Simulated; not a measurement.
# Timings for V3: PBE, BHLYP and more

V3 has 3 atoms, and is taken here with a charge of −1 and with spin multiplicity 1. A run at the BHLYP-D4/def2-TZVPD level (144 basis functions) needed 12 s, on 4 threads of an Arm Neoverse V2, building on an earlier run.

Neighbour distances: V–V 1.77 to 2.43 Å. Single points, run with an electronic-structure code. Settings: no search from other starts. Each one ran with 4 threads of an Arm Neoverse V2.

| Method | Basis | Energy (hartree) | HOMO–LUMO gap (eV) | Wall time | Notes |
| --- | --- | --- | --- | --- | --- |
| PBE-D4 | def2-TZVPD (144 functions) | −2831.22908 | – | 3.4 s | started from an earlier run |
| revPBE-D4 | def2-TZVPD (144 functions) | −2831.59688 | – | 3.4 s | started from an earlier run |
| r²SCAN-D4 | def2-TZVPD (144 functions) | −2831.73946 | 0.07 | 7.5 s | started from an earlier run |
| HF | 6-31G (81 functions) | −2827.73339 | 3.65 | 4.1 s |  |
| BHLYP-D4 | def2-TZVPD (144 functions) | −2831.49608 | 2.20 | 12 s | started from an earlier run |
| CAM-B3LYP-D4 | def2-TZVPD (144 functions) | −2831.82212 | 2.80 | 10 s | started from an earlier run |
| ωB97X-V | def2-TZVPD (144 functions) | −2831.27784 | 4.06 | 33 s | started from an earlier run |

No ratio to PBE-D4/def2-TZVPD is drawn for the higher levels, because of a start from an earlier run. The highest filled level lies above zero in at least one run, where the extra charge is then held only by the finite basis.

The BHLYP-D4/def2-TZVPD run was launched with `dft run in.yaml --threads 4 --pin off --events-out ev --progress --plain --max-ram 3916MiB`.

Each time is the wall time of a single run on a host shared with other jobs, which makes it rough. The times of the program are those of a development build of December 2026. Results belong to these settings; their convergence is not shown here.
